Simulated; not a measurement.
# What PBE and r²SCAN cost for FeAgS2

The system is a crystal of composition FeAgS2. A run at the r²SCAN level (8 atoms, 6×6×6 k mesh) took 15 s, on 2 threads of an AMD EPYC 9R45 (Zen 5). Every run below took under a minute.

Cell: 8 atoms, space group I-42d, edges of 6.648 Å, angles of 131.7°, 131.7° and 70.7°, 20.04 Å³ per atom. Single points with forces and stress, run with an electronic-structure code. Settings: a 6×6×6 k mesh.

| Method | Basis | Gap (eV) | Pressure (GPa) | Largest force (eV/Å) | Net moment (μB) | Wall time | Hardware | Notes |
| --- | --- | --- | --- | --- | --- | --- | --- | --- |
| PBE | PAW, 420 eV | none | 1.8 | 0.380 | 6.83 | 31 s | 2 threads, Intel Xeon 6975P-C (Granite Rapids) | spin-polarised; also populations |
| PBEsol+U | PAW, 420 eV | none | −5.8 | 0.931 | 0.00 | 14 s | 4 threads, Intel Xeon Platinum 8259CL (Cascade Lake) | U = 6 eV on Fe; spin-polarised; total moment held; also populations |
| r²SCAN | PAW (an earlier set), 500 eV | none | −6.2 | 1.549 | – | 15 s | 2 threads, AMD EPYC 9R45 (Zen 5) | no spin polarisation |

No ratio to PBE is drawn for r²SCAN, since the runs differ in hardware and settings.

The r²SCAN run was launched with `dft run input.yaml --threads 2 --pin off --max-ram 5632MiB --backend cpu --events-out ev --progress --plain --runs-dir out`.

Times are wall-clock times, each measured once on a host shared with other jobs, which makes it rough. The times of the program are those of a development build of December 2026. Results belong to these settings; their convergence is not shown here.
